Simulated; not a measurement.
What LDA and CCSD(T) cost for C2H4AgNS

C2H4AgNS (SMILES CC#[N+][Ag-][SH]) has 9 atoms, and is taken here as neutral and with spin multiplicity 1. A run at the CCSD(T)/def2-TZVPP level (247 basis functions) needed 4.8 min, on 4 threads of an Arm Neoverse V2. Every run below took under five minutes.

Neighbour distances include: Ag–S 2.30 Å, Ag–N 2.10 Å, C–N 1.14 Å, C–C 1.44 Å. Single points, run with an electronic-structure code. Settings: core potential. Each one ran with 4 threads of an Arm Neoverse V2.

Method      Basis                       Energy (hartree)  Correlation energy (hartree)  HOMO–LUMO gap (eV)  Dipole (D)  Wall time  Notes
LDA         def2-TZVPP (247 functions)  −675.85749        –                             2.62                –           1.1 s
revPBE-D4   def2-TZVPP (247 functions)  −678.62609        –                             2.67                –           1.8 s
B97M-V      def2-TZVPP (247 functions)  −678.53950        –                             3.16                –           8.5 s
r²SCAN-D4   def2-TZVPP (247 functions)  −678.60417        –                             3.05                10.80       4.1 s      also forces
HSE06-D4    def2-TZVPP (247 functions)  −678.33838        –                             3.87                –           2.8 s
PBE0-D4     def2-TZVPP (247 functions)  −678.35437        –                             4.64                –           2.6 s
r²SCANh-D4  def2-TZVPP (247 functions)  −678.57694        –                             3.79                –           4.5 s
B2PLYP      def2-TZVPP (247 functions)  −678.33581        –                             –                   –           4.9 s      8 frozen orbitals
MP2         def2-QZVPP (449 functions)  −677.80246        −1.52239                      –                   –           16 s       8 frozen orbitals
RPA@PBE     def2-TZVPP (247 functions)  −678.22512        −2.03471                      –                   –           5.0 s      8 frozen orbitals
CCSD(T)     def2-TZVPP (247 functions)  −677.69571        −1.43486                      –                   –           4.8 min    8 frozen orbitals

At the same numerical settings on the same kind of machine, B2PLYP/def2-TZVPP took about 4.2 times as long as LDA/def2-TZVPP, RPA@PBE/def2-TZVPP about 4.4 times and CCSD(T)/def2-TZVPP about 250 times. No ratio to LDA/def2-TZVPP is drawn for r²SCAN-D4/def2-TZVPP or MP2/def2-QZVPP, since the runs differ in settings.

The CCSD(T)/def2-TZVPP run was launched with:
    dft run in.yaml --threads 4 --pin off --events-out ev --progress --plain --max-ram 10444MiB

Each time is the wall time of a single run on a shared host, where other jobs can slow it. The program was a development build of December 2026, and later builds may differ in speed. Unless noted, its times include a search for a lower state from other starts. Results belong to these settings; their convergence is not shown here.
